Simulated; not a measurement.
# What HF and r²SCAN cost for CH5AlS

CH5AlS (SMILES C=[S+][AlH3-]) has 8 atoms, and is taken here as neutral and with spin multiplicity 1. A run at the r²SCAN-D4/def2-SVP level (75 basis functions) took 1.9 s, on 1 thread of an Arm Neoverse V1. Every run below took under ten seconds.

Neighbour distances: Al–S 2.46 Å, C–S 1.61 Å, Al–H 1.56 to 1.58 Å, C–H 1.08 to 1.09 Å. Single points, run with an electronic-structure code. Each one ran with 1 thread of an Arm Neoverse V1.

| Method | Basis | Energy (hartree) | Wall time | Notes |
| --- | --- | --- | --- | --- |
| r²SCAN-D4 | def2-SVP (75 functions) | −681.35334 | 1.9 s | no search from other starts |
| HF | STO-3G (28 functions) | −672.40885 | 0.14 s |  |

No ratio is drawn from the two times, since the runs differ in settings.

The r²SCAN-D4/def2-SVP run was launched with `dft run input.yaml --threads 1 --pin off --max-ram 2610MiB --events-out events.jsonl --progress --plain --runs-dir runs`.

Each time is the wall time of a single run on a host shared with other jobs, which makes it rough. The times of the program are those of a development build of December 2026. Unless noted, its times include a search for a lower state from other starts. The results hold for the settings shown, and need not be converged.
